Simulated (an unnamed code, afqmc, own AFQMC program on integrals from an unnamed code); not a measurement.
# What PBE and CCSDT(Q) cost for HSBr

HSBr has 3 atoms, and is taken here as neutral and with spin multiplicity 3, which need not be its ground state. A run at the CCSDT(Q)/cc-pVTZ level (91 basis functions) took 48 s in the unnamed code, on one NVIDIA H100 GPU and 2 threads of an AMD EPYC 7R13 (Zen 3).

Neighbour distances: Br–H 1.47 Å, S–H 1.69 Å. The geometry need not be a minimum. Single points, computed with the unnamed code.

| Method | Basis | Energy (hartree) | Correlation energy (hartree) | Wall time | Hardware | Notes |
| --- | --- | --- | --- | --- | --- | --- |
| PBE | cc-pVTZ (91 functions) | −2972.35884 | – | 14 s | 1 thread, AMD EPYC 7R13 (Zen 3) | unrestricted |
| r²SCAN | cc-pVTZ (91 functions) | −2972.87367 | – | 37 s | 1 thread, AMD EPYC 7R13 (Zen 3) | unrestricted |
| HF | cc-pVTZ (91 functions) | −2970.52748 | – | 4.3 s | 1 thread, AMD EPYC 7R13 (Zen 3) | unrestricted |
| B3LYP | cc-pVTZ (91 functions) | −2972.96667 | – | 17 s | 1 thread, AMD EPYC 7R13 (Zen 3) | unrestricted |
| PBE0 | cc-pVTZ (91 functions) | −2972.47872 | – | 12 s | 1 thread, AMD EPYC 7R13 (Zen 3) | unrestricted |
| ωB97M-V | cc-pVTZ (91 functions) | −2972.74208 | – | 16 s | 1 thread, AMD EPYC 7R13 (Zen 3) | unrestricted |
| B2PLYP | cc-pVTZ (91 functions) | −2972.37125 | – | 8.0 s | 1 thread, AMD EPYC 7R13 (Zen 3) | 19 frozen orbitals; unrestricted |
| MP2 | cc-pVDZ (50 functions) | −2970.67114 | −0.23494 | 2.6 s | 1 thread, Arm Neoverse V1 | 14 frozen orbitals; unrestricted |
| RPA@PBE | cc-pVTZ (91 functions) | −2971.05050 | −0.56654 | 22 s | 1 thread, AMD EPYC 7R13 (Zen 3) | 19 frozen orbitals; unrestricted |
| MRCISD+Q(4,4) | cc-pVTZ (91 functions) | −2970.87912 | – | 17 s | 1 × NVIDIA H100 + 2 threads, AMD EPYC 7R13 (Zen 3) | frozen core; restricted open-shell |
| CCSD(T) | cc-pVTZ (91 functions) | −2970.88572 | −0.35824 | 37 s | 1 thread, AMD EPYC 7R13 (Zen 3) | 19 frozen orbitals; unrestricted |
| CCSDT | cc-pVDZ (50 functions) | −2970.69562 | −0.25943 | 1.8 min | 1 thread, Arm Neoverse V1 | 19 frozen orbitals; unrestricted; also forces |
| CCSDT(Q) | cc-pVTZ (91 functions) | −2970.88764 | −0.36015 | 48 s | 1 × NVIDIA H100 + 2 threads, AMD EPYC 7R13 (Zen 3) | 19 frozen orbitals; unrestricted |

No ratio to PBE/cc-pVTZ is drawn for the higher levels, because of different hardware or settings or searches for a lower state. Some correlated runs don't start from the lowest Hartree–Fock determinant. CCSDT(Q)/cc-pVTZ lies 1.92 millihartree below CCSD(T)/cc-pVTZ.

Another geometry was used too. Neighbour distances: Br–H 1.57 Å, S–H 1.58 Å. The geometry need not be a minimum. Single point, computed with afqmc (an in-house AFQMC program). Settings: cc-pVTZ (91 functions); unrestricted; 14 correlated electrons; integrals made beforehand. AFQMC/HF (phaseless, with the HF trial state; statistical error 0.85 millihartree) result: energy −2970.88075 hartree.

The CCSDT(Q)/cc-pVTZ run was launched with `dft run in.yaml --threads 2 --pin off --events-out ev --progress --plain --max-ram 24576MiB --backend cuda --devices 0, --max-vram 18GiB`.

Each time is the wall time of a single run on a host shared with other jobs, which makes it rough. Other jobs may have used the GPU too. The unnamed code was a development build of December 2026, and later builds may differ in speed. Unless noted, its times include a search for a lower state from other starts. The results hold for the settings shown, and need not be converged.
